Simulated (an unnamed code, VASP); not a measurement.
# ScGa3P4: PBEsol and r²SCAN

The system is a crystal of composition ScGa3P4. A relaxation of cell and atoms at the r²SCAN+rVV10 level (8 atoms, 4×6×4 k mesh) took 69 s in the unnamed code, on 4 threads of an Arm Neoverse V2.

Starting cell: 8 atoms, space group Pm, edges of 6.433, 3.885 and 6.884 Å, angles of 90°, 90.4° and 90°, 21.51 Å³ per atom. Relaxation of cell and atoms, computed with the unnamed code. Further output: fields on a grid. Settings: plane waves to 500 eV with PAW; a 4×6×4 k mesh; no spin polarisation. r²SCAN+rVV10 took 69 s on 4 threads of an Arm Neoverse V2. Result: relaxed volume 21.59 Å³/atom, gap 1.48 eV.

The cell is the same as at the start above. Single point with forces and stress, computed with VASP 6.6.1. Settings: plane waves to 500 eV with PAW (Ga_d, P, Sc_sv); a 4×6×4 k mesh; no spin polarisation; PBEsol. Result: gap 1.13 eV, pressure 0.0 GPa, largest force 0.027 eV/Å.

The r²SCAN+rVV10 run was launched with `dft run input.yaml --threads 4 --pin off --max-ram 4608MiB --backend cpu --events-out ev --progress --plain --runs-dir out`.

Times are wall-clock times, each measured once on a host shared with other jobs, which makes it rough. The unnamed code was a development build of December 2026, and later builds may differ in speed. Gaps are read on the k mesh, which can miss the band edges. The results hold for the settings shown, and need not be converged.
